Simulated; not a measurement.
# B4P4 at 4 levels of theory: results, times and hardware

B4P4 has 8 atoms, and is taken here with a charge of +1 and with spin multiplicity 2. A run at the CCSD(T)/def2-SVP level (128 basis functions) needed 15 s, on 4 threads of an AMD EPYC 9R45 (Zen 5), building on an earlier run. Every run below took under five minutes.

Neighbour distances: B–P 1.81 Å, B–B 2.00 Å. Single points, run with an electronic-structure code. Settings: unrestricted; no search from other starts. Each one ran with 4 threads of an AMD EPYC 9R45 (Zen 5).
- PBE-D4 (def2-TZVP, 272 functions; started from an earlier run): 8.0 s; energy −1463.80645 hartree
- PBE0-D4 (def2-TZVP, 272 functions): 1.7 min; energy −1463.90970 hartree
- r²SCANh-D4 (def2-TZVP, 272 functions; started from an earlier run): 35 s; energy −1464.37930 hartree
- CCSD(T) (def2-SVP, 128 functions; 24 frozen orbitals; started from an earlier run): 15 s; energy −1461.67750 hartree, correlation energy −0.86447 hartree

No ratio to PBE-D4/def2-TZVP is drawn for PBE0-D4/def2-TZVP, r²SCANh-D4/def2-TZVP or CCSD(T)/def2-SVP, because of different settings or a start from an earlier run. ⟨S²⟩ of the unrestricted determinant reaches 1.35, against 0.75 for a pure spin state. The T1 diagnostic reaches 0.047, so coupled cluster is less dependable here than usual.

The CCSD(T)/def2-SVP run was launched with `dft run in.yaml --threads 4 --pin off --events-out ev --progress --plain --max-ram 4787MiB`.

Times are wall-clock times, each measured once on a host shared with other jobs, which makes it rough. The times of the program are those of a development build of December 2026. The results hold for the settings shown, and need not be converged.
